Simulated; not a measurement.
# What r²SCAN and CCSD(T) cost for C4H2N2O

C4H2N2O (SMILES N#Cc1cnco1) has 9 atoms, and is taken here as neutral and with spin multiplicity 1. A run at the CCSD(T)/def2-SVP level (108 basis functions) needed 14 s, on 2 threads of an Intel Xeon at 2.7 GHz. Every run below took under a minute.

Neighbour distances: C–O 1.36 to 1.38 Å, C–N 1.18 to 1.38 Å, C–C 1.38 to 1.41 Å, C–H 1.10 Å. Single points, run with an electronic-structure code. Each one ran with 2 threads of an Intel Xeon at 2.7 GHz.

| Method | Basis | Energy (hartree) | Correlation energy (hartree) | Wall time | Notes |
| --- | --- | --- | --- | --- | --- |
| MP2 | def2-TZVPP (245 functions) | −337.70659 | −1.22865 | 9.0 s | 7 frozen orbitals |
| CCSD(T) | def2-SVP (108 functions) | −337.15590 | −1.06791 | 14 s | 7 frozen orbitals |

No cost ratio is given, since the runs differ in settings.

Another geometry was used too. Neighbour distances: C–O 1.33 to 1.36 Å, C–N 1.15 to 1.36 Å, C–C 1.38 to 1.40 Å, C–H 1.07 Å. Single point, computed with an electronic-structure code. Settings: def2-SVP (108 functions); no search from other starts. r²SCAN-D4 took 1.8 s on 2 threads of an Intel Xeon at 2.7 GHz. Result: energy −337.87327 hartree.

The CCSD(T)/def2-SVP run was launched with `dft run input.yaml --threads 2 --pin off --max-ram 4350MiB --events-out events.jsonl --progress --plain --runs-dir runs`.

Each time is the wall time of a single run on a host shared with other jobs, which makes it rough. The times of the program are those of a development build of December 2026. Unless noted, its times include a search for a lower state from other starts. The results hold for the settings shown, and need not be converged.
